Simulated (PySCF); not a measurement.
# What B97-2 and PBE0 cost for C5H14GeO

C5H14GeO (SMILES C[O][GeH2][C](C)(C)C) has 21 atoms, and is taken here as neutral and with spin multiplicity 1. An NMR calculation at the PBE0/pcSseg-1 level (213 basis functions) took 49 s in PySCF, on 1 thread of an Arm Neoverse V2.

Neighbour distances include: Ge–O 1.79 Å, Ge–C 1.97 Å, C–O 1.40 Å, C–C 1.53 Å. NMR calculations, run with PySCF 2.14.0 (with in-house routines). Settings: pcSseg-1 (213 functions); density fitting. Each one ran with 1 thread of an Arm Neoverse V2.

| Method | Mean C shielding (ppm) | Mean H shielding (ppm) | HOMO–LUMO gap (eV) | Wall time | Notes |
| --- | --- | --- | --- | --- | --- |
| B97-2 | 151.3 | 29.23 | 8.09 | 37 s |  |
| PBE0 | 152.0 | 29.12 | 8.34 | 49 s | also field gradients and fields on a grid |

No ratio is drawn from the two times, since the runs differ in settings.

Times are wall-clock times, each measured once on a shared host, where other jobs can slow it. The results hold for the settings shown, and need not be converged.
